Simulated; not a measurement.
# How long does r²SCAN take for NiSn3?

The system is a crystal of composition NiSn3. A run at the r²SCAN level (4 atoms, 10×10×10 k mesh) took 24 s, on 1 thread of an Intel Xeon Platinum 8488C (Sapphire Rapids).

Cell: 4 atoms, space group Pm-3m, edges of 4.491 Å, angles of 90°, 22.65 Å³ per atom. Single points with forces and stress, run with an electronic-structure code. Settings: a 10×10×10 k mesh. Each one ran with 1 thread of an Intel Xeon Platinum 8488C (Sapphire Rapids).
- PBE (plane waves to 420 eV with PAW; spin-polarised; also populations): 38 s; no gap, pressure 0.0 GPa
- r²SCAN (plane waves to 500 eV with PAW; no spin polarisation): 24 s; no gap, pressure −2.1 GPa

No ratio is drawn from the two times, since the runs differ in settings.

The r²SCAN run was launched with `dft run input.yaml --threads 1 --pin off --max-ram 2560MiB --backend cpu --events-out ev --progress --plain --runs-dir out`.

Times are wall-clock times, each measured once on a shared host, where other jobs can slow it. The program was a development build of December 2026, and later builds may differ in speed. Some runs may not have reached the lowest state. Results belong to these settings; their convergence is not shown here.
